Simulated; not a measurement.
# What r²SCAN and HSE06 cost for SrSeO4

The system is a periodic cell of composition SrSeO4. A run at the HSE06 level (24 atoms, 4×2×2 k mesh) took 6.2 min, on 6 threads of an Intel Xeon Platinum 8488C (Sapphire Rapids).

Cell: 24 atoms, space group P2_1/c, edges of 6.870, 7.353 and 8.665 Å, angles of 90°, 127° and 90°, 14.56 Å³ per atom. Single points with forces, stress, DOS, Bader charges, populations and fields on a grid, computed with an electronic-structure code. Settings: no spin polarisation. Each one ran with 6 threads of an Intel Xeon Platinum 8488C (Sapphire Rapids).

| Method | Basis | k mesh | Gap (eV) | Pressure (GPa) | Largest force (eV/Å) | Wall time | Notes |
| --- | --- | --- | --- | --- | --- | --- | --- |
| r²SCAN | PAW (an earlier set), 500 eV | 4×4×4 | 4.68 | 0.0 | 0.011 | 99 s | also bands on a path |
| HSE06 | PAW (an earlier set), 420 eV | 4×2×2 | 5.98 | −0.7 | 0.456 | 6.2 min | also bands on a path |
| PBE0 | PAW (an earlier set), 420 eV | 4×2×2 | 6.73 | −0.8 | 0.451 | 3.2 min |  |

No ratio to r²SCAN is drawn for HSE06 or PBE0, since the runs differ in settings.

Starting cell: 24 atoms, space group P2_1/c, edges of 6.874, 7.340 and 8.656 Å, angles of 90°, 127.1° and 90°, 14.52 Å³ per atom. Relaxation of cell and atoms, run with an electronic-structure code. Settings: plane waves to 500 eV with PAW (an earlier set); a 2×2×2 k mesh; no spin polarisation. r²SCAN took 35 s on 6 threads of an Intel Xeon Platinum 8488C (Sapphire Rapids). Result: relaxed volume 14.56 Å³/atom, gap 4.68 eV.

The HSE06 run was launched with `dft run input.yaml --threads 6 --pin off --max-ram 14336MiB --backend cpu --events-out ev --progress --plain --runs-dir out`.

Each time is the wall time of a single run on a shared host, where other jobs can slow it. The times of the program are those of a development build of December 2026. Gaps are read on the k mesh, which can miss the band edges. The results hold for the settings shown, and need not be converged.
